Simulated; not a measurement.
# What PBE and MP2 cost for Ti4O4

Ti4O4 has 8 atoms, and is taken here as neutral and with spin multiplicity 3, which need not be its ground state. A run at the MP2/def2-TZVP level (304 basis functions) took 89 s, on 4 threads of an Arm Neoverse V2, building on an earlier run.

Neighbour distances: Ti–Ti 2.54 to 2.88 Å, Ti–O 1.81 to 2.02 Å. Single points, run with an electronic-structure code. Settings: unrestricted; no search from other starts. Hardware for each run: 4 threads of an Arm Neoverse V2.

| Method | Basis | Energy (hartree) | Correlation energy (hartree) | Wall time | Notes |
| --- | --- | --- | --- | --- | --- |
| PBE-D4 | def2-TZVP (304 functions) | −3698.12534 | – | 22 s | started from an earlier run |
| revPBE-D4 | def2-TZVP (304 functions) | −3698.81435 | – | 21 s | started from an earlier run |
| r²SCAN-D4 | def2-TZVP (304 functions) | −3699.01173 | – | 2.2 min | started from an earlier run |
| HF | STO-3G (92 functions) | −3654.98011 | – | 5.5 s |  |
| HSE06-D4 | def2-TZVP (304 functions) | −3698.05017 | – | 71 s | started from an earlier run |
| PBE0-D4 | def2-TZVP (304 functions) | −3698.09455 | – | 3.2 min | started from an earlier run |
| MP2 | def2-TZVP (304 functions) | −3695.80763 | −2.28683 | 89 s | 24 frozen orbitals; started from an earlier run |

No ratio to PBE-D4/def2-TZVP is drawn for the higher levels, because of a start from an earlier run. ⟨S²⟩ of the unrestricted determinant reaches 4.24, against 2.00 for a pure spin state.

The MP2/def2-TZVP run was launched with `dft run in.yaml --threads 4 --pin off --events-out ev --progress --plain --max-ram 6963MiB`.

Each time is the wall time of a single run on a host shared with other jobs, which makes it rough. The times of the program are those of a development build of December 2026. Results belong to these settings; their convergence is not shown here.
